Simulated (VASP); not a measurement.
# Al16O23Br: results and run times by method

The system is a supercell of composition Al16O23Br with a charge of +1 per cell. A run at the r²SCAN level (40 atoms, 3×3×3 k mesh) finished in 3.7 min in VASP, on one NVIDIA H100 GPU and 4 MPI ranks on an AMD EPYC 7R13 (Zen 3).

Cell: 40 atoms, edges of 6.953, 8.667 and 8.588 Å, angles of 47.5°, 66.8° and 65.6°, 8.57 Å³ per atom. Single points with forces and stress, computed with VASP 6.6.1. Settings: a 3×3×3 k mesh; no spin polarisation.
- PBE (plane waves to 520 eV with PAW (Al, Br, O); also fields on a grid): 16 min with 1 MPI rank on an Intel Xeon; largest force 0.035 eV/Å
- r²SCAN (plane waves to 580 eV with PAW (Al, Br, O); also field gradients): 3.7 min on one NVIDIA H100 GPU and 4 MPI ranks on an AMD EPYC 7R13 (Zen 3); largest force 0.169 eV/Å

No cost ratio is given, since the runs differ in hardware and settings. The time of r²SCAN includes a first step with PBE, which took 89 s. A busy host probably lengthened the run of r²SCAN.

Each step of the r²SCAN run was launched with `mpirun -np 4 vasp_std > vasp.out`.

Each time is the wall time of a single run on a host shared with other jobs, which makes it rough. Other jobs may have used the GPU too. The results hold for the settings shown, and need not be converged.
